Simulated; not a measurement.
What CAM-B3LYP and PBE0-DH cost for C3H11MoN3O

C3H11MoN3O has 19 atoms, and is taken here with a charge of +1 and with spin multiplicity 2. A run at the PBE0-DH/def2-mTZVP level (204 basis functions) took 57 s, on 4 threads of an AMD EPYC 7R13 (Zen 3).

Neighbour distances include: Mo–O 1.69 Å, Mo–N 1.74 to 1.95 Å, C–N 1.42 to 1.44 Å, N–H 1.01 Å. Single points with forces, computed with an electronic-structure code. Settings: unrestricted; core potential.

Method        Basis                       Energy (hartree)  Wall time  Hardware                                            Notes
CAM-B3LYP-D4  def2-TZVPP (427 functions)  −428.38474        8.0 s      1 × NVIDIA H100 + 4 threads, AMD EPYC 7R13 (Zen 3)  no search from other starts; density fitting
PBE0-DH       def2-mTZVP (204 functions)  −428.00266        57 s       4 threads, AMD EPYC 7R13 (Zen 3)                    7 frozen orbitals

No cost ratio is given, since the runs differ in hardware and settings.

The PBE0-DH/def2-mTZVP run was launched with:
    dft run in.yaml --threads 4 --pin off --events-out ev --progress --plain --max-ram 66560MiB --backend cpu

Times are wall-clock times, each measured once on a shared host, where other jobs can slow it. Other jobs may have used the GPU too. The times of the program are those of a development build of December 2026. Unless noted, its times include a search for a lower state from other starts. Results belong to these settings; their convergence is not shown here.
